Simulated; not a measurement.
# Timings for C4H8Si: ωB97 and B2PLYP

C4H8Si has 13 atoms, and is taken here with a charge of +1 and with spin multiplicity 2. A run at the B2PLYP/def2-TZVPP level (278 basis functions) needed 71 s, on 4 threads of an Arm Neoverse V1. Every run below took under five minutes.

Neighbour distances: Si–C 1.90 Å, C–C 1.20 to 1.53 Å, Si–H 1.48 to 1.49 Å, C–H 1.06 to 1.10 Å. Single point with forces, computed with an electronic-structure code. Settings: def2-TZVPP (278 functions); unrestricted. ωB97 took 2.0 min on 4 threads of an Arm Neoverse V1. Result: energy −446.32969 hartree.

Another geometry was used too. Neighbour distances: Si–C 1.59 Å, C–C 1.01 to 1.66 Å, Si–H 1.15 to 1.76 Å, C–H 0.85 to 1.33 Å. The geometry need not be a minimum. Single point with forces, computed with an electronic-structure code. Settings: def2-TZVPP (278 functions); unrestricted; scalar-relativistic. B2PLYP (9 frozen orbitals) took 71 s on 4 threads of an Arm Neoverse V1. Result: energy −446.24066 hartree.

The B2PLYP run was launched with `dft run in.yaml --threads 4 --pin off --events-out ev --progress --plain --max-ram 10444MiB`.

Each time is the wall time of a single run on a shared host, where other jobs can slow it. The program was a development build of December 2026, and later builds may differ in speed. Unless noted, its times include a search for a lower state from other starts. The results hold for the settings shown, and need not be converged.
